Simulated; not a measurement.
# The cost of calculations on SiPNHO

SiPNHO (SMILES O=P1=[Si]N1) has 5 atoms, and is taken here as neutral and with spin multiplicity 2. A run at the r²SCAN-D4/def2-SVP level (69 basis functions) took 3.3 s, on 1 thread of an Arm Neoverse V2. Every run below took under ten seconds.

Neighbour distances include: Si–P 2.42 Å, P–O 1.47 Å, P–N 1.83 Å, Si–N 1.68 Å. Single points, computed with an electronic-structure code. Settings: unrestricted. Hardware for each run: 1 thread of an Arm Neoverse V2.
- r²SCAN-D4 (def2-SVP, 69 functions; no search from other starts): 3.3 s; energy −760.96943 hartree
- HF (STO-3G, 29 functions): 0.54 s; energy −750.58581 hartree

No ratio is drawn from the two times, since the runs differ in settings. ⟨S²⟩ of the unrestricted determinant reaches 0.94, against 0.75 for a pure spin state.

The r²SCAN-D4/def2-SVP run was launched with `dft run input.yaml --threads 1 --pin off --max-ram 2610MiB --events-out events.jsonl --progress --plain --runs-dir runs`.

Times are wall-clock times, each measured once on a shared host, where other jobs can slow it. The times of the program are those of a development build of December 2026. Unless noted, its times include a search for a lower state from other starts. Results belong to these settings; their convergence is not shown here.
